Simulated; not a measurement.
# La2H2O4 at 3 levels of theory: results, times and hardware

La2H2O4 has 8 atoms, and is taken here with a charge of −1 and with spin multiplicity 2. A run at the PBE0-D4/def2-TZVPD level (264 basis functions) finished in 14 s, on 4 threads of an Arm Neoverse V2. Every run below took under a minute.

Neighbour distances include: La–La 3.38 Å, La–O 2.16 to 2.56 Å, O–O 1.45 Å, La–H 2.18 Å. Single points, run with an electronic-structure code. Settings: def2-TZVPD (264 functions); unrestricted; no search from other starts; core potential. Hardware for each run: 4 threads of an Arm Neoverse V2.

| Method | Energy (hartree) | Wall time | Notes |
| --- | --- | --- | --- |
| LDA | −363.31599 | 4.1 s | started from an earlier run |
| PBE-D4 | −365.31735 | 9.0 s | started from an earlier run |
| PBE0-D4 | −365.23820 | 14 s |  |

No ratio to PBE-D4 is drawn for PBE0-D4, since the runs differ in settings. The highest filled level lies above zero in at least one run, where the extra charge is then held only by the finite basis.

The PBE0-D4 run was launched with `dft run in.yaml --threads 4 --pin off --events-out ev --progress --plain --max-ram 4787MiB`.

Each time is the wall time of a single run on a host shared with other jobs, which makes it rough. The program was a development build of December 2026, and later builds may differ in speed. The results hold for the settings shown, and need not be converged.
